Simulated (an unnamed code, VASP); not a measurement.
# CoSi2: PBE and r²SCAN

The system is a crystal of composition CoSi2. A relaxation of the atoms and part of the cell at the r²SCAN level (3 atoms, 9×9×12 k mesh) took 96 s in the unnamed code, on 8 threads of an Intel Xeon at 2.1 GHz (Emerald Rapids).

Starting cell: 3 atoms, space group R-3m, edges of 3.849, 3.849 and 3.719 Å, angles of 58.8°, 121.2° and 120°, 12.75 Å³ per atom. Relaxation of the atoms and part of the cell, run with the unnamed code. Settings: plane waves to 500 eV with PAW; a 9×9×12 k mesh; no spin polarisation. r²SCAN took 96 s on 8 threads of an Intel Xeon at 2.1 GHz (Emerald Rapids). Result: relaxed volume 12.92 Å³/atom, no gap.

Another cell: 3 atoms, space group R-3m, edges of 3.868, 3.868 and 3.783 Å, angles of 59.2°, 120.8° and 120°, 13.18 Å³ per atom. Single point with forces and stress, run with VASP 6.6.1. Settings: plane waves to 520 eV with PAW (Co, Si); a 9×9×11 k mesh; no spin polarisation; PBE. Result: no gap, pressure −4.6 GPa.

The r²SCAN run was launched with `dft run input.yaml --threads 8 --pin off --max-ram 20480MiB --backend cpu --events-out ev --progress --plain --runs-dir out`.

Each time is the wall time of a single run on a host shared with other jobs, which makes it rough. The unnamed code was a development build of December 2026, and later builds may differ in speed. Results belong to these settings; their convergence is not shown here.
